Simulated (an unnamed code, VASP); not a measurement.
# Timings for MgB: PBEsol, B3LYP and more

The system is a crystal of composition MgB. A relaxation of cell and atoms at the B3LYP level (2 atoms, 5×5×5 k mesh) finished in 18 s in the unnamed code, on one NVIDIA H100 GPU and 2 threads of an AMD EPYC 7R13 (Zen 3).

Starting cell: 2 atoms, space group Pm-3m, edges of 2.895 Å, angles of 90°, 12.13 Å³ per atom. Relaxations of cell and atoms, computed with the unnamed code. Settings: no spin polarisation.

| Method | Basis | k mesh | Relaxed volume (Å³/atom) | Gap (eV) | Wall time | Hardware | Notes |
| --- | --- | --- | --- | --- | --- | --- | --- |
| PBEsol-D3(BJ) | PAW, 420 eV | 9×9×9 | 11.40 | none | 3.3 s | 2 threads, Intel Xeon at 2.7 GHz | also fields on a grid |
| r²SCAN | PAW, 500 eV | 9×9×9 | 12.02 | none | 4.2 s | 2 threads, Arm Neoverse V2 | also fields on a grid |
| HF | PAW, 420 eV | 5×5×5 | 12.71 | none | 15 s | 2 threads, Arm Neoverse V2 | also fields on a grid |
| B3LYP | PAW, 420 eV | 5×5×5 | 12.23 | none | 18 s | 1 × NVIDIA H100 + 2 threads, AMD EPYC 7R13 (Zen 3) |  |
| HSE06 | PAW, 420 eV | 5×5×5 | 12.05 | none | 25 s | 2 threads, Arm Neoverse N1 |  |
| PBE0 | PAW, 420 eV | 5×5×5 | 12.01 | none | 29 s | 2 threads, Intel Xeon Platinum 8259CL (Cascade Lake) |  |

No ratio to PBEsol-D3(BJ) is drawn for the higher levels, since the runs differ in hardware and settings.

The cell is the same as at the start above. Single points, computed with VASP 6.6.1. Settings: plane waves to 520 eV with PAW (B, Mg); no spin polarisation.

| Method | k mesh | Gap (eV) | Pressure (GPa) | Hardware |
| --- | --- | --- | --- | --- |
| RPBE | 9×9×9 | none | 2.4 | 1 MPI rank, Intel Xeon 6975P-C (Granite Rapids) |
| r²SCAN | 9×9×9 | none | −1.3 | 1 MPI rank, Intel Xeon 6975P-C (Granite Rapids) |
| HF | 5×5×5 | none | 4.1 | 1 MPI rank, AMD EPYC (Zen 5) |
| PBE0 | 5×5×5 | none | −1.2 | 1 MPI rank, AMD EPYC (Zen 4) |

Each step of the PBE0 (VASP) run was launched with `mpirun -np 1 vasp_std > vasp.out`.

Times are wall-clock times, each measured once on a shared host, where other jobs can slow it. Other jobs may have used the GPU too. The times of the unnamed code are those of a development build of December 2026. Results belong to these settings; their convergence is not shown here.
